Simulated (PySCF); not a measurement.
# C4H11BO2Si: results and run times by method

C4H11BO2Si (SMILES OB(O)[SiH]1CCCC1) has 19 atoms, and is taken here as neutral and with spin multiplicity 1. A run at the PBE0/def2-SVP level (171 basis functions) finished in 12 s in PySCF, on 1 thread of an Arm Neoverse V1.

Neighbour distances include: Si–C 1.92 Å, B–Si 1.97 Å, B–O 1.35 Å, C–C 1.52 to 1.53 Å. NMR calculation, run with PySCF 2.14.0 (with in-house routines). Settings: pcSseg-1 (198 functions); density fitting; continuum solvent, cyclohexane. mPW1PW91 took 31 s on 1 thread of an Arm Neoverse V1. Result: mean C shielding 163.1 ppm, mean H shielding 29.70 ppm, HOMO–LUMO gap 7.74 eV.

The geometry is the same as above. Single point, computed with PySCF 2.14.0 (with in-house routines). Settings: def2-SVP (171 functions); density fitting; continuum solvent, cyclohexane. PBE0 took 12 s on 1 thread of an Arm Neoverse V1. Result: energy −623.10755 hartree, HOMO–LUMO gap 7.80 eV, dipole 3.78 D.

Each time is the wall time of a single run on a shared host, where other jobs can slow it. Results belong to these settings; their convergence is not shown here.
